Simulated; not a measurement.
# How long does CCSD(T) take for SiNHO?

SiNHO (SMILES N1O[Si]1) has 4 atoms, and is taken here as neutral and with spin multiplicity 1. A run at the CCSD(T)/def2-TZVPP level (118 basis functions) finished in 16 s, on 1 thread of an Intel Xeon at 2.5 GHz (Skylake/Cascade Lake). Every run below took under a minute.

Neighbour distances: Si–O 1.65 Å, Si–N 1.75 Å, N–O 1.49 Å, N–H 1.02 Å. Single points, run with an electronic-structure code. Hardware for each run: 1 thread of an Intel Xeon at 2.5 GHz (Skylake/Cascade Lake).
- r²SCAN-D4 (def2-SVP, 51 functions; no search from other starts): 1.6 s; energy −419.69252 hartree
- HF (STO-3G, 20 functions): 0.23 s; energy −413.68806 hartree

No cost ratio is given, since the runs differ in settings.

Neighbour distances at the start: Si–O 1.65 Å, Si–N 1.75 Å, N–O 1.49 Å, N–H 1.02 Å. Geometry optimisation, run with an electronic-structure code. Settings: def2-TZVP (105 functions). PBE0 took 32 s on 1 thread of an Arm Neoverse N1. Result: energy −419.79503 hartree, dipole 2.33 D.

Another geometry was used too. Neighbour distances: Si–O 1.66 Å, Si–N 1.79 Å, N–O 1.57 Å, N–H 1.03 Å. Single point, computed with an electronic-structure code. Settings: def2-TZVPP (118 functions). CCSD(T) (7 frozen orbitals) took 16 s on 1 thread of an Intel Xeon at 2.5 GHz (Skylake/Cascade Lake). Result: energy −419.38597 hartree, correlation energy −0.58269 hartree.

The CCSD(T)/def2-TZVPP run was launched with `dft run input.yaml --threads 1 --pin off --max-ram 2610MiB --events-out events.jsonl --progress --plain --runs-dir runs`.

Each time is the wall time of a single run on a shared host, where other jobs can slow it. The times of the program are those of a development build of December 2026. Unless noted, its times include a search for a lower state from other starts. The results hold for the settings shown, and need not be converged.
